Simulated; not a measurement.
What LDA and CCSD(T) cost for C2H4SSi

C2H4SSi (SMILES C=C1[SiH2]S1) has 8 atoms, and is taken here as neutral and with spin multiplicity 1. A run at the CCSD(T)/def2-TZVPP level (202 basis functions) finished in 69 s, on 2 threads of an Arm Neoverse V1. Every run below took under five minutes.

Neighbour distances include: Si–S 2.11 Å, C–S 1.79 Å, Si–C 1.81 Å, C–C 1.32 Å. Single points, computed with an electronic-structure code. Each run used 2 threads of an Arm Neoverse V1.

Method      Basis                       Energy (hartree)  Correlation energy (hartree)  HOMO–LUMO gap (eV)  Dipole (D)  Wall time  Notes
LDA         def2-TZVPP (202 functions)  −763.05747        –                             4.00                –           1.4 s
revPBE-D4   def2-TZVPP (202 functions)  −766.19033        –                             4.09                –           2.4 s
B97M-V      def2-TZVPP (202 functions)  −766.15039        –                             4.51                –           11 s
r²SCAN-D4   def2-TZVPP (202 functions)  −766.22126        –                             4.47                1.44        6.5 s      also forces
HSE06-D4    def2-TZVPP (202 functions)  −765.94921        –                             5.16                –           3.8 s
PBE0-D4     def2-TZVPP (202 functions)  −765.96798        –                             5.93                –           3.4 s
r²SCAN0-D4  def2-TZVPP (202 functions)  −766.20200        –                             6.23                –           6.0 s
B2PLYP      def2-TZVPP (202 functions)  −765.99877        –                             –                   –           6.5 s      12 frozen orbitals
MP2         def2-QZVPP (374 functions)  −765.21798        −0.65514                      –                   –           24 s       12 frozen orbitals
RPA@PBE     def2-TZVPP (202 functions)  −765.52447        −1.03540                      –                   –           5.5 s      12 frozen orbitals
CCSD(T)     def2-TZVPP (202 functions)  −765.22180        −0.68238                      –                   –           69 s       12 frozen orbitals

At the same numerical settings on the same kind of machine, B2PLYP/def2-TZVPP took about 4.7 times as long as LDA/def2-TZVPP, RPA@PBE/def2-TZVPP about 3.9 times and CCSD(T)/def2-TZVPP about 49 times. No ratio to LDA/def2-TZVPP is drawn for r²SCAN-D4/def2-TZVPP or MP2/def2-QZVPP, since the runs differ in settings.

The CCSD(T)/def2-TZVPP run was launched with:
    dft run in.yaml --threads 2 --pin off --events-out ev --progress --plain --max-ram 4352MiB

Times are wall-clock times, each measured once on a host shared with other jobs, which makes it rough. The times of the program are those of a development build of December 2026. Unless noted, its times include a search for a lower state from other starts. Results belong to these settings; their convergence is not shown here.
